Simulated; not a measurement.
# C2H2Na: results and run times by method

C2H2Na (SMILES C#C.[Na+]) has 5 atoms, and is taken here with a charge of +1 and with spin multiplicity 1. A run at the CCSD(T)/def2-TZVPPD level (143 basis functions) finished in 9.5 s, on 2 threads of an Arm Neoverse V2. Every run below took under ten seconds.

Neighbour distances: C–C 1.20 Å, C–H 1.07 Å. No bond of normal length joins Na and C2H2, which come within 3.32 Å. Single points, run with an electronic-structure code. Settings: def2-TZVPPD (143 functions). Hardware for each run: 2 threads of an Arm Neoverse V2.
- PBE-D4: 1.1 s; energy −239.23721 hartree
- r²SCAN-D4: 2.3 s; energy −239.38024 hartree
- B3LYP-D4: 1.5 s; energy −239.48069 hartree
- PBE0-D4: 1.4 s; energy −239.25830 hartree, HOMO–LUMO gap 6.68 eV
- ωB97M-V: 6.0 s; energy −239.41105 hartree
- CCSD(T) (3 frozen orbitals): 9.5 s; energy −239.04229 hartree, correlation energy −0.50378 hartree

With matching settings and hardware, r²SCAN-D4 took about 2.0 times as long as PBE-D4, ωB97M-V about 5.2 times and CCSD(T) about 8.3 times.

The CCSD(T) run was launched with `dft run in.yaml --threads 2 --pin off --events-out ev --progress --plain --max-ram 5222MiB`.

Each time is the wall time of a single run on a shared host, where other jobs can slow it. The program was a development build of December 2026, and later builds may differ in speed. Unless noted, its times include a search for a lower state from other starts. The results hold for the settings shown, and need not be converged.
